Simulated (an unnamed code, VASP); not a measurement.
# How long does r²SCAN take for CdO2?

The system is a crystal of composition CdO2. A relaxation of cell and atoms at the r²SCAN+rVV10 level (6 atoms, 8×8×8 k mesh) finished in 47 min in VASP, with 1 MPI rank on an Intel Xeon.

Starting cell: 6 atoms, space group I4_1/amd, edges of 4.890 Å, angles of 98.6°, 98.6° and 134.5°, 12.82 Å³ per atom. Relaxation of cell and atoms, run with VASP 6.6.1. Settings: plane waves to 600 eV with PAW (Cd, O); an 8×8×8 k mesh; no spin polarisation. r²SCAN+rVV10 took 47 min with 1 MPI rank on an Intel Xeon. Result: relaxed volume 13.20 Å³/atom, no gap.

The time of r²SCAN+rVV10 includes a first step with PBE, which took 2.0 min.

Starting cell: 6 atoms, space group I4_1/amd, edges of 5.960 Å, angles of 96.5°, 96.5° and 140.6°, 21.08 Å³ per atom. Relaxation of cell and atoms, computed with the unnamed code. Further output: populations and fields on a grid. Settings: plane waves to 420 eV with PAW; a 10×10×10 k mesh; spin-polarised; PBE. Result: relaxed volume 22.15 Å³/atom, no gap, net moment 3.66 μB.

Each step of the r²SCAN+rVV10 run was launched with `mpirun -np 1 vasp_std > vasp.out`.

Times are wall-clock times, each measured once on a host shared with other jobs, which makes it rough. Results belong to these settings; their convergence is not shown here.
